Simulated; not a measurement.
# CH4BClO: results and run times by method

CH4BClO has 8 atoms, and is taken here as neutral and with spin multiplicity 3, which need not be its ground state. A run at the B2PLYP/ANO-RCC-VTZP level (180 basis functions) finished in 42 s, on 2 threads of an Arm Neoverse V2. Every run below took under a minute.

Neighbour distances include: C–Cl 2.10 Å, B–Cl 2.01 Å, C–O 1.32 Å, B–C 1.55 Å. Single points, run with an electronic-structure code. Settings: unrestricted. Hardware for each run: 2 threads of an Arm Neoverse V2.
- LC-ωPBE (STO-3G, 28 functions; density fitting; also forces): 1.4 s; energy −593.50331 hartree, dipole 3.02 D
- B2PLYP (ANO-RCC-VTZP, 180 functions; 8 frozen orbitals): 42 s; energy −601.92210 hartree

No cost ratio is given, since the runs differ in settings.

The B2PLYP/ANO-RCC-VTZP run was launched with `dft run in.yaml --threads 2 --pin off --events-out ev --progress --plain --max-ram 4352MiB`.

Each time is the wall time of a single run on a shared host, where other jobs can slow it. The program was a development build of December 2026, and later builds may differ in speed. Unless noted, its times include a search for a lower state from other starts. Results belong to these settings; their convergence is not shown here.
